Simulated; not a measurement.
The cost of calculations on C2H4BFOSe

C2H4BFOSe (SMILES BCOC(F)=[Se]) has 10 atoms, and is taken here as neutral and with spin multiplicity 1. A run at the CCSD(T)/def2-TZVPP level (259 basis functions) finished in 7.7 min, on 4 threads of an Arm Neoverse V1. Every run below took under ten minutes.

Neighbour distances include: C–Se 1.77 Å, C–F 1.31 Å, C–O 1.30 to 1.44 Å, B–C 1.55 Å. Single points, run with an electronic-structure code. Hardware for each run: 4 threads of an Arm Neoverse V1.

Method     Basis                       Energy (hartree)  Correlation energy (hartree)  HOMO–LUMO gap (eV)  Dipole (D)  Wall time  Notes
PBE-D4     def2-TZVPP (259 functions)  −2679.48881       –                             2.39                2.66        3.7 s      also forces
r²SCAN-D4  def2-TZVPP (259 functions)  −2680.00680       –                             3.04                2.84        7.5 s      also forces
PBE0-D4    def2-TZVPP (259 functions)  −2679.57179       –                             4.60                –           5.5 s
ωB97M-V    def2-TZVPP (259 functions)  −2679.92953       –                             8.72                2.85        18 s       also forces
ωB97X-V    def2-TZVPP (259 functions)  −2679.84636       –                             9.12                –           13 s
B2PLYP     def2-TZVPP (259 functions)  −2679.58060       –                             –                   –           10 s       14 frozen orbitals
MP2        def2-QZVPP (494 functions)  −2678.56050       −1.54153                      –                   –           38 s       14 frozen orbitals
CCSD(T)    def2-TZVPP (259 functions)  −2678.20051       −1.24124                      –                   –           7.7 min    14 frozen orbitals

At the same numerical settings on the same kind of machine, r²SCAN-D4/def2-TZVPP took about 2.0 times as long as PBE-D4/def2-TZVPP, and ωB97M-V/def2-TZVPP about 4.8 times. No ratio to PBE-D4/def2-TZVPP is drawn for the other higher levels, since the runs differ in settings.

The CCSD(T)/def2-TZVPP run was launched with:
    dft run in.yaml --threads 4 --pin off --events-out ev --progress --plain --max-ram 10444MiB

Times are wall-clock times, each measured once on a shared host, where other jobs can slow it. The times of the program are those of a development build of December 2026. Unless noted, its times include a search for a lower state from other starts. The results hold for the settings shown, and need not be converged.
